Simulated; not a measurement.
How long does PBE0 take for In7Sb6F3?

In7Sb6F3 has 16 atoms, and is taken here as neutral and with spin multiplicity 3, which need not be its ground state. A run at the PBE0-D4/def2-TZVP level (743 basis functions) took 22 s, on one NVIDIA H100 GPU and 2 threads of an AMD EPYC 7R13 (Zen 3). Every run below took under a minute.

Neighbour distances include: Sb–Sb 2.74 to 2.91 Å, In–Sb 2.78 to 3.45 Å, In–In 3.04 to 3.52 Å, Sb–F 2.17 Å. Single points, run with an electronic-structure code. Settings: def2-TZVP (743 functions); unrestricted; no search from other starts; density fitting; core potential. Each run used one NVIDIA H100 GPU and 2 threads of an AMD EPYC 7R13 (Zen 3).

Method   Energy (hartree)  Wall time  Notes
PBE-D4   −3072.60187       27 s       started from an earlier run
PBE0-D4  −3072.58615       22 s

No ratio is drawn from the two times, since the runs differ in settings.

The PBE0-D4 run was launched with:
    dft run in.yaml --threads 2 --pin off --events-out ev --progress --plain --max-ram 32768MiB --backend cuda --devices 0, --max-vram 18GiB

Times are wall-clock times, each measured once on a host shared with other jobs, which makes it rough. Other jobs may have used the GPU too. The program was a development build of December 2026, and later builds may differ in speed. The results hold for the settings shown, and need not be converged.
